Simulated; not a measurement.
# C4H14BN: results and run times by method

C4H14BN (SMILES C[BH-](C)[NH+](C)C) has 20 atoms, and is taken here as neutral and with spin multiplicity 1. A run at the CCSD(T)/def2-SVP level (154 basis functions) finished in 38 s, on 4 threads of a virtual AMD Turin. Every run below took under a minute.

Neighbour distances include: C–N 1.47 Å, B–N 1.67 Å, B–C 1.61 Å, N–H 1.02 Å. Single points, run with an electronic-structure code. Each one ran with 4 threads of a virtual AMD Turin.

| Method | Basis | Energy (hartree) | Correlation energy (hartree) | HOMO–LUMO gap (eV) | Dipole (D) | Wall time | Notes |
| --- | --- | --- | --- | --- | --- | --- | --- |
| LDA | def2-TZVPP (382 functions) | −238.27483 | – | 5.50 | – | 2.4 s |  |
| BLYP-D4 | def2-TZVPP (382 functions) | −240.44300 | – | 5.57 | – | 3.4 s |  |
| B97M-V | def2-TZVPP (382 functions) | −240.56764 | – | 6.15 | – | 9.5 s |  |
| r²SCAN-D4 | def2-TZVPP (382 functions) | −240.41050 | – | 6.55 | 4.69 | 5.5 s | also forces |
| CAM-B3LYP-D4 | def2-TZVPP (382 functions) | −240.43358 | – | 9.99 | – | 8.5 s |  |
| HSE06-D4 | def2-TZVPP (382 functions) | −240.25299 | – | 7.00 | – | 8.0 s |  |
| PBE0-D4 | def2-TZVPP (382 functions) | −240.26982 | – | 7.77 | – | 5.5 s |  |
| B2PLYP | def2-TZVPP (382 functions) | −240.32611 | – | – | – | 16 s | 6 frozen orbitals |
| MP2 | def2-TZVPP (382 functions) | −239.91897 | −1.06965 | – | – | 13 s | 6 frozen orbitals |
| RPA@PBE | def2-TZVPP (382 functions) | −240.61084 | −1.81891 | – | – | 12 s | 6 frozen orbitals |
| CCSD(T) | def2-SVP (154 functions) | −239.57493 | −0.98604 | – | – | 38 s | 6 frozen orbitals |

On like hardware and at like settings, B2PLYP/def2-TZVPP took about 6.4 times as long as LDA/def2-TZVPP, MP2/def2-TZVPP about 5.2 times and RPA@PBE/def2-TZVPP about 4.8 times. No ratio to LDA/def2-TZVPP is drawn for r²SCAN-D4/def2-TZVPP or CCSD(T)/def2-SVP, since the runs differ in settings.

The CCSD(T)/def2-SVP run was launched with `dft run in.yaml --threads 4 --pin off --events-out ev --progress --plain --max-ram 11315MiB`.

Times are wall-clock times, each measured once on a host shared with other jobs, which makes it rough. The program was a development build of December 2026, and later builds may differ in speed. Unless noted, its times include a search for a lower state from other starts. Results belong to these settings; their convergence is not shown here.
